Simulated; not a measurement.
# What PBE and CCSD(T) cost for C3H9AlFN

C3H9AlFN (SMILES CC(C)[NH][AlH][F]) has 15 atoms, and is taken here as neutral and with spin multiplicity 1. A run at the CCSD(T)/def2-TZVPP level (323 basis functions) needed 27 s, on one NVIDIA H100 GPU and 2 threads of an AMD EPYC 7R13 (Zen 3).

Neighbour distances include: Al–F 1.65 Å, Al–N 1.76 Å, C–N 1.45 Å, C–C 1.52 Å. Single points, run with an electronic-structure code. Hardware for each run: one NVIDIA H100 GPU and 2 threads of an AMD EPYC 7R13 (Zen 3).

| Method | Basis | Energy (hartree) | Correlation energy (hartree) | HOMO–LUMO gap (eV) | Dipole (D) | Wall time | Notes |
| --- | --- | --- | --- | --- | --- | --- | --- |
| PBE-D4 | def2-TZVPP (323 functions) | −516.52915 | – | 4.77 | 2.42 | 17 s | also forces |
| r²SCAN-D4 | def2-TZVPP (323 functions) | −516.82227 | – | 5.37 | 2.42 | 18 s | also forces |
| PBE0-D4 | def2-TZVPP (323 functions) | −516.57815 | – | 6.81 | – | 20 s |  |
| ωB97M-V | def2-TZVPP (323 functions) | −516.86153 | – | 10.69 | 2.35 | 22 s | also forces |
| ωB97X-V | def2-TZVPP (323 functions) | −516.87078 | – | 11.08 | – | 22 s |  |
| B2PLYP | def2-TZVPP (323 functions) | −516.66837 | – | – | – | 18 s | 10 frozen orbitals |
| MP2 | def2-QZVPP (625 functions) | −516.05488 | −1.15024 | – | – | 23 s | 10 frozen orbitals |
| CCSD(T) | def2-TZVPP (323 functions) | −516.04229 | −1.15847 | – | – | 27 s | 10 frozen orbitals |

No ratio to PBE-D4/def2-TZVPP is drawn for the higher levels, because of different settings or a GPU on a shared host. A busy host probably lengthened these runs.

The CCSD(T)/def2-TZVPP run was launched with `dft run in.yaml --threads 2 --pin off --events-out ev --progress --plain --max-ram 32768MiB --backend cuda --devices 0, --max-vram 18GiB`.

Each time is the wall time of a single run on a shared host, where other jobs can slow it. Other jobs may have used the GPU too. The program was a development build of December 2026, and later builds may differ in speed. Unless noted, its times include a search for a lower state from other starts. Results belong to these settings; their convergence is not shown here.
